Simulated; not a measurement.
# CBSe2: results and run times by method

CBSe2 has 4 atoms, and is taken here with a charge of +1 and with spin multiplicity 1. A run at the r²SCAN-D4/def2-SVP level (92 basis functions) finished in 2.5 s, on 2 threads of an Arm Neoverse V1.

Neighbour distances: C–Se 1.63 Å, B–Se 1.67 Å. No bond of normal length joins CSe and BSe, which come within 23.74 Å. Single points, computed with an electronic-structure code. Each one ran with 2 threads of an Arm Neoverse V1.

| Method | Basis | Energy (hartree) | Wall time | Notes |
| --- | --- | --- | --- | --- |
| r²SCAN-D4 | def2-SVP (92 functions) | −4864.82928 | 2.5 s | no search from other starts |
| HF | STO-3G (46 functions) | −4808.34779 | 0.35 s |  |

No ratio is drawn from the two times, since the runs differ in settings.

The r²SCAN-D4/def2-SVP run was launched with `dft run input.yaml --threads 2 --pin off --max-ram 4350MiB --events-out events.jsonl --progress --plain --runs-dir runs`.

Times are wall-clock times, each measured once on a shared host, where other jobs can slow it. The times of the program are those of a development build of December 2026. Unless noted, its times include a search for a lower state from other starts. The results hold for the settings shown, and need not be converged.
